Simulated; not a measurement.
# What r²SCAN and PBE0 cost for C2H9SbSi

C2H9SbSi (SMILES C[SiH2][SbH][CH3]) has 13 atoms, and is taken here as neutral and with spin multiplicity 3, which need not be its ground state. A run at the PBE0/def2-TZVPD level (254 basis functions) needed 32 s, on 2 threads of an Intel Xeon Gold 6455B (Sapphire Rapids). Every run below took under a minute.

Neighbour distances include: Si–Sb 2.58 Å, C–Sb 2.19 Å, Si–C 1.88 Å, Sb–H 1.72 Å. Single point, computed with an electronic-structure code. Settings: def2-TZVPD (254 functions); unrestricted; core potential. PBE0 took 32 s on 2 threads of an Intel Xeon Gold 6455B (Sapphire Rapids). Result: energy −611.03720 hartree.

Another geometry was used too. Neighbour distances include: Si–Sb 2.56 Å, C–Sb 2.16 Å, Si–C 1.90 Å, Sb–H 1.71 Å. Single point, run with an electronic-structure code. Settings: def2-SVP (117 functions); unrestricted; no search from other starts; core potential. r²SCAN-D4 took 3.6 s on 2 threads of an Intel Xeon Gold 6455B (Sapphire Rapids). Result: energy −611.06150 hartree.

The PBE0/def2-TZVPD run was launched with `dft run input.yaml --threads 2 --pin off --max-ram 5220MiB --events-out events.jsonl --progress --plain --runs-dir runs`.

Times are wall-clock times, each measured once on a shared host, where other jobs can slow it. The program was a development build of December 2026, and later builds may differ in speed. Unless noted, its times include a search for a lower state from other starts. Results belong to these settings; their convergence is not shown here.
